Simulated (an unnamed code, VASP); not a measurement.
# GaAlN2: results and run times by method

The system is a crystal of composition GaAlN2. A run at the G₀W₀@PBE level (4 atoms, 4×4×3 k mesh) finished in 38 s in the unnamed code, on 4 threads of an AMD EPYC 9R45 (Zen 5).

Cell: 4 atoms, space group P-4m2, edges of 3.141, 3.141 and 4.424 Å, angles of 90°, 10.91 Å³ per atom. Single points, run with the unnamed code. Settings: no spin polarisation.

| Method | Basis | k mesh | Gap (eV) | Pressure (GPa) | Largest force (eV/Å) | Wall time | Hardware | Notes |
| --- | --- | --- | --- | --- | --- | --- | --- | --- |
| PBE | PAW (an earlier set), 420 eV | 6×6×4 | 2.84 | 5.0 | 0.006 | 1.0 s | 2 threads, Intel Xeon Platinum 8488C (Sapphire Rapids) | also forces and stress |
| r²SCAN | PAW, 500 eV | 6×6×4 | 3.35 | −0.4 | 0.092 | 7.9 s | 1 thread, Intel Xeon Platinum 8375C (Ice Lake) | also forces and stress |
| HSE06 | PAW, 420 eV | 6×6×4 | 4.15 | −0.7 | 0.124 | 61 s | 1 × NVIDIA H100 + 2 threads, AMD EPYC 7R13 (Zen 3) | also forces, stress, bands on a path and fields on a grid |
| PBE0 | PAW, 420 eV | 6×6×4 | 4.85 | −0.8 | 0.128 | 41 s | 1 × NVIDIA H100 + 2 threads, AMD EPYC 7R13 (Zen 3) | also forces, stress and bands on a path |
| G₀W₀@PBE | PAW, 500 eV | 4×4×3 | 4.23 | – | – | 38 s | 4 threads, AMD EPYC 9R45 (Zen 5) | 272 empty bands; screening to 300 eV; contour deformation |

No ratio to PBE is drawn for the higher levels, since the runs differ in hardware and settings. The 4.23 eV of G₀W₀@PBE is a quasiparticle gap; its starting point has 2.83 eV.

The starting cell is the same as above. Relaxations of cell and atoms, run with the unnamed code. Settings: no spin polarisation.

| Method | Basis | k mesh | Relaxed volume (Å³/atom) | Gap (eV) | Wall time | Hardware |
| --- | --- | --- | --- | --- | --- | --- |
| PBE | PAW, 420 eV | 6×6×4 | 11.19 | 2.65 | 7.7 s | 1 thread, Intel Xeon 6975P-C (Granite Rapids) |
| r²SCAN | PAW, 500 eV | 8×8×6 | 10.89 | 3.37 | 44 s | 1 thread, Arm Neoverse V2 |
| HSE06 | PAW, 420 eV | 6×6×4 | 10.87 | 4.18 | 65 s | 1 × NVIDIA H100 + 2 threads, AMD EPYC 7R13 (Zen 3) |

No ratio to PBE is drawn for r²SCAN or HSE06, since the runs differ in hardware and settings. The cell relaxes to 10.87 Å³ per atom with HSE06, against 11.19 with PBE.

The cell is the same as at the start above. Single points, computed with VASP 6.6.1. Settings: no spin polarisation.

| Method | Basis | k mesh | Gap (eV) | Pressure (GPa) | Largest force (eV/Å) | Notes |
| --- | --- | --- | --- | --- | --- | --- |
| PBE | PAW (Al, Ga_d, N), 520 eV | 6×6×4 | 2.84 | 4.9 | 0.020 | also forces, stress and fields on a grid |
| r²SCAN | PAW (Al, Ga_d, N), 520 eV | 6×6×4 | 3.36 | −0.1 | 0.002 | also forces and stress |
| G₀W₀@LDA | PAW (Al_GW, Ga_d_GW, N_GW), 500 eV | 4×4×4 | 4.28 | – | – | 293 bands; screening to 200 eV; PRECFOCK = Fast |
| evGW₀@LDA | PAW (Al_GW, Ga_d_GW, N_GW), 500 eV | 4×4×4 | 4.54 | – | – | 293 bands; screening to 200 eV; 4 iterations; PRECFOCK = Fast |

The gap is 0.52 eV wider with r²SCAN than with PBE. The 4.28 eV of G₀W₀@LDA is a quasiparticle gap; its starting point has 2.86 eV.

The G₀W₀@PBE run was launched with `dft run input.yaml --threads 4 --pin off --max-ram 14336MiB --backend cpu --events-out ev --progress --plain --runs-dir out`.

Each time is the wall time of a single run on a host shared with other jobs, which makes it rough. Other jobs may have used the GPU too. The times of the unnamed code are those of a development build of December 2026. Gaps are read on the k mesh, which can miss the band edges. Results belong to these settings; their convergence is not shown here.
